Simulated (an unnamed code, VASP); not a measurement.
# Timings for CaO: r²SCAN

The system is a crystal of composition CaO. A relaxation of cell and atoms at the r²SCAN level (8 atoms, 6×6×4 k mesh) finished in 67 s in the unnamed code, on 2 threads of an Arm Neoverse V1.

Starting cell: 8 atoms, space group P4/nmm, edges of 4.173, 4.173 and 6.427 Å, angles of 90°, 13.99 Å³ per atom. Relaxation of cell and atoms, computed with the unnamed code. Settings: plane waves to 500 eV with PAW; a 6×6×4 k mesh; no spin polarisation. r²SCAN took 67 s on 2 threads of an Arm Neoverse V1. Result: relaxed volume 13.88 Å³/atom, gap 4.07 eV.

Another cell: 8 atoms, space group P4/nmm, edges of 4.161, 4.161 and 6.485 Å, angles of 90°, 14.03 Å³ per atom. Single point with forces and stress, computed with VASP 6.6.1. Settings: plane waves to 520 eV with PAW (Ca_sv, O); a 6×6×2 k mesh; no spin polarisation; PBEsol. Result: gap 3.12 eV, pressure 0.3 GPa, largest force 0.073 eV/Å.

The r²SCAN run was launched with `dft run input.yaml --threads 2 --pin off --max-ram 5120MiB --backend cpu --events-out ev --progress --plain --runs-dir out`.

Each time is the wall time of a single run on a shared host, where other jobs can slow it. The times of the unnamed code are those of a development build of December 2026. Gaps are read on the k mesh, which can miss the band edges. Results belong to these settings; their convergence is not shown here.
